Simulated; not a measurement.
# C3H10Si2: results and run times by method

C3H10Si2 (SMILES [SiH3][SiH]1CCC1) has 15 atoms, and is taken here as neutral and with spin multiplicity 1. A run at the CCSD(T)/def2-SVP level (128 basis functions) needed 7.2 s, on 2 threads of an AMD EPYC 9R45 (Zen 5). Every run below took under ten seconds.

Neighbour distances include: Si–Si 2.34 Å, Si–C 1.90 Å, C–C 1.55 Å, Si–H 1.50 Å. Single points, run with an electronic-structure code. Each run used 2 threads of an AMD EPYC 9R45 (Zen 5).
- MP2 (def2-TZVPP, 317 functions; 13 frozen orbitals): 5.4 s; energy −698.09678 hartree, correlation energy −0.76923 hartree
- CCSD(T) (def2-SVP, 128 functions; 13 frozen orbitals): 7.2 s; energy −697.71735 hartree, correlation energy −0.72306 hartree

No ratio is drawn from the two times, since the runs differ in settings.

Another geometry was used too. Neighbour distances include: Si–Si 2.31 Å, Si–C 1.92 Å, C–C 1.54 Å, Si–H 1.47 to 1.48 Å. Single point, run with an electronic-structure code. Settings: def2-SVP (128 functions); no search from other starts. r²SCAN-D4 took 1.2 s on 2 threads of an AMD EPYC 9R45 (Zen 5). Result: energy −698.89218 hartree.

The CCSD(T)/def2-SVP run was launched with `dft run input.yaml --threads 2 --pin off --max-ram 4350MiB --events-out events.jsonl --progress --plain --runs-dir runs`.

Times are wall-clock times, each measured once on a host shared with other jobs, which makes it rough. The program was a development build of December 2026, and later builds may differ in speed. Unless noted, its times include a search for a lower state from other starts. The results hold for the settings shown, and need not be converged.
